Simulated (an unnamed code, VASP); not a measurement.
# Timings for ZrRh2: PBE and r²SCAN

The system is a crystal of composition ZrRh2. A run at the r²SCAN+U level (6 atoms, 8×8×8 k mesh) finished in 8.3 min in VASP, with 1 MPI rank on an AMD EPYC 7R13 (Zen 3).

Starting cell: 6 atoms, space group Fd-3m, edges of 5.136 Å, angles of 60°, 15.97 Å³ per atom. Relaxation of cell and atoms, run with the unnamed code. Settings: plane waves to 420 eV with PAW; an 8×8×8 k mesh; no spin polarisation; PBE. Result: relaxed volume 16.66 Å³/atom, no gap.

Another cell: 6 atoms, space group Fd-3m, edges of 4.929 Å, angles of 60°, 14.11 Å³ per atom. Single point with fields on a grid, computed with VASP 6.6.1. Settings: plane waves to 550 eV with PAW (Rh_pv, Zr_sv); an 8×8×8 k mesh; no spin polarisation. r²SCAN+U (U = 3.46 eV on Zr) took 8.3 min with 1 MPI rank on an AMD EPYC 7R13 (Zen 3). Result: no gap, pressure 53.4 GPa.

The time of r²SCAN+U includes a first step with PBE, which took 1.8 min.

Each step of the r²SCAN+U run was launched with `mpirun -np 1 vasp_std > vasp.out`.

Each time is the wall time of a single run on a shared host, where other jobs can slow it. Results belong to these settings; their convergence is not shown here.
